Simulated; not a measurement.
# Timings for C6H6FN2: r²SCAN, CCSD(T) and more

C6H6FN2 (SMILES C#Cc1c[nH+]c(F)n1C) has 15 atoms, and is taken here with a charge of +1 and with spin multiplicity 1. A run at the CCSD(T)/def2-SVP level (156 basis functions) took 51 s, on 4 threads of an Arm Neoverse V2. Every run below took under a minute.

Neighbour distances include: C–F 1.29 Å, C–N 1.33 to 1.47 Å, C–C 1.21 to 1.41 Å, N–H 1.02 Å. Single points, run with an electronic-structure code. Each run used 4 threads of an Arm Neoverse V2.

| Method | Basis | Energy (hartree) | Correlation energy (hartree) | HOMO–LUMO gap (eV) | Wall time | Notes |
| --- | --- | --- | --- | --- | --- | --- |
| PBE0 | def2-SVPD (231 functions) | −440.48804 | – | 6.12 | 6.3 s | also forces |
| MP2 | def2-TZVPP (363 functions) | −440.48154 | −1.56973 | – | 11 s | 9 frozen orbitals |
| CCSD(T) | def2-SVP (156 functions) | −439.78007 | −1.36893 | – | 51 s | 9 frozen orbitals |

No ratio to PBE0/def2-SVPD is drawn for MP2/def2-TZVPP or CCSD(T)/def2-SVP, since the runs differ in settings.

Another geometry was used too. Neighbour distances include: C–F 1.30 Å, C–N 1.32 to 1.44 Å, C–C 1.20 to 1.40 Å, N–H 1.01 Å. Single point, run with an electronic-structure code. Settings: def2-SVP (156 functions); no search from other starts. r²SCAN-D4 took 2.0 s on 4 threads of an Arm Neoverse V2. Result: energy −440.71705 hartree.

The CCSD(T)/def2-SVP run was launched with `dft run input.yaml --threads 4 --pin off --max-ram 7830MiB --events-out events.jsonl --progress --plain --runs-dir runs`.

Times are wall-clock times, each measured once on a host shared with other jobs, which makes it rough. The program was a development build of December 2026, and later builds may differ in speed. Unless noted, its times include a search for a lower state from other starts. Results belong to these settings; their convergence is not shown here.
